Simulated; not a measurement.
# Timings for BPNH7O: PBE and B3LYP

BPNH7O has 11 atoms, and is taken here as neutral and with spin multiplicity 1. A geometry optimisation at the B3LYP-D4/def2-SVP level (95 basis functions) took 97 s, on 2 threads of an Arm Neoverse V1.

Neighbour distances at the start include: B–P 1.92 Å, B–O 1.37 Å, B–N 1.41 Å, P–H 1.42 to 1.43 Å. No bond of normal length joins BPNH5O and H2, which come within 2.15 Å. Geometry optimisation, computed with an electronic-structure code. Settings: def2-SVP (95 functions). B3LYP-D4 took 97 s on 2 threads of an Arm Neoverse V1. Result: energy −500.26599 hartree, dipole 3.53 D.

Neighbour distances at the start include: B–P 1.93 Å, B–O 1.38 Å, B–N 1.42 Å, P–H 1.44 Å. No bond of normal length joins BPNH5O and H2, which come within 2.40 Å. Geometry optimisation, computed with an electronic-structure code. Settings: 6-31G* (78 functions). PBE-D4 took 48 s on 1 thread of an Arm Neoverse V2. Result: energy −500.06313 hartree, dipole 3.88 D.

The B3LYP-D4/def2-SVP run was launched with `dft run input.yaml --threads 2 --pin off --max-ram 3072MiB --backend cpu --events-out ev --progress --plain --runs-dir out`.

Times are wall-clock times, each measured once on a host shared with other jobs, which makes it rough. The program was a development build of December 2026, and later builds may differ in speed. Unless noted, its times include a search for a lower state from other starts. Results belong to these settings; their convergence is not shown here.
